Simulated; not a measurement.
# How long does HSE06 take for C18H14?

C18H14 has 32 atoms, and is taken here with a charge of −1 and with spin multiplicity 2. A run at the HSE06-D4/def2-TZVP level (642 basis functions) took 15 s, on one NVIDIA H100 GPU and 2 threads of an AMD EPYC 7R13 (Zen 3), building on an earlier run. Every run below took under five minutes.

Neighbour distances: C–C 1.39 to 1.48 Å, C–H 1.09 Å. Single points, run with an electronic-structure code. Settings: def2-TZVP (642 functions); unrestricted; no search from other starts; density fitting. Each run used one NVIDIA H100 GPU and 2 threads of an AMD EPYC 7R13 (Zen 3).

| Method | Energy (hartree) | Wall time | Notes |
| --- | --- | --- | --- |
| PBE-D4 | −693.75231 | 12 s | started from an earlier run |
| HSE06-D4 | −693.76556 | 15 s | started from an earlier run |
| PBE0-D4 | −693.80595 | 13 s |  |

No ratio to PBE-D4 is drawn for HSE06-D4 or PBE0-D4, because of different settings or a start from an earlier run. The highest filled level lies above zero in at least one run, where the extra charge is then held only by the finite basis.

The starting geometry is the same as above. Geometry optimisation, run with an electronic-structure code. Settings: def2-SVP (322 functions); unrestricted; no search from other starts. r²SCAN-D4 took 79 s on one NVIDIA H100 GPU and 2 threads of an AMD EPYC 7R13 (Zen 3). Result: energy −693.48323 hartree.

The highest filled level lies above zero in at least one run, where the extra charge is then held only by the finite basis.

The HSE06-D4/def2-TZVP run was launched with `dft run in.yaml --threads 2 --pin off --events-out ev --progress --plain --max-ram 32768MiB --backend cuda --devices 0, --max-vram 18GiB`.

Each time is the wall time of a single run on a shared host, where other jobs can slow it. Other jobs may have used the GPU too. The program was a development build of December 2026, and later builds may differ in speed. The results hold for the settings shown, and need not be converged.
